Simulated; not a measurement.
# TiNH3 at 11 levels of theory: results, times and hardware

TiNH3 has 5 atoms, and is taken here as neutral and with spin multiplicity 1. A run at the CCSD(T)/def2-SVP level (60 basis functions) took 16 s, on 1 thread of an AMD EPYC 9R45 (Zen 5). Every run below took under five minutes.

Neighbour distances: Ti–N 2.13 Å, N–H 1.02 Å. Single points, computed with an electronic-structure code. Settings: def2-SVP (60 functions). Hardware for each run: 1 thread of an AMD EPYC 9R45 (Zen 5).

| Method | Energy (hartree) | Correlation energy (hartree) | Wall time | Notes |
| --- | --- | --- | --- | --- |
| BLYP | −905.75864 | – | 28 s | unrestricted |
| PBE | −905.45542 | – | 33 s | unrestricted |
| r²SCAN | −905.68496 | – | 61 s | unrestricted |
| HF | −904.41761 | – | 7.0 s | unrestricted |
| B3LYP | −905.78364 | – | 16 s | unrestricted |
| PBE0 | −905.49332 | – | 22 s | unrestricted |
| ωB97M-V | −905.67745 | – | 71 s | unrestricted |
| B2PLYP | −905.44655 | – | 29 s | 10 frozen orbitals; unrestricted |
| RPA@PBE | −904.81682 | −0.43383 | 32 s | 10 frozen orbitals; unrestricted |
| MRCISD+Q(8,8) | −904.64528 | – | 14 s | frozen core |
| CCSD(T) | −904.65145 | −0.28452 | 16 s | 10 frozen orbitals |

At the same numerical settings on the same kind of machine, CCSD(T) took about 1.1 times as long as MRCISD+Q(8,8). ⟨S²⟩ of the unrestricted determinant reaches 1.15, against 0.00 for a pure spin state. The T1 diagnostic reaches 0.072, so coupled cluster is less dependable here than usual.

The CCSD(T) run was launched with `dft run in.yaml --threads 1 --pin off --events-out ev --progress --plain --max-ram 2393MiB`.

Each time is the wall time of a single run on a shared host, where other jobs can slow it. The program was a development build of December 2026, and later builds may differ in speed. Unless noted, its times include a search for a lower state from other starts. Results belong to these settings; their convergence is not shown here.
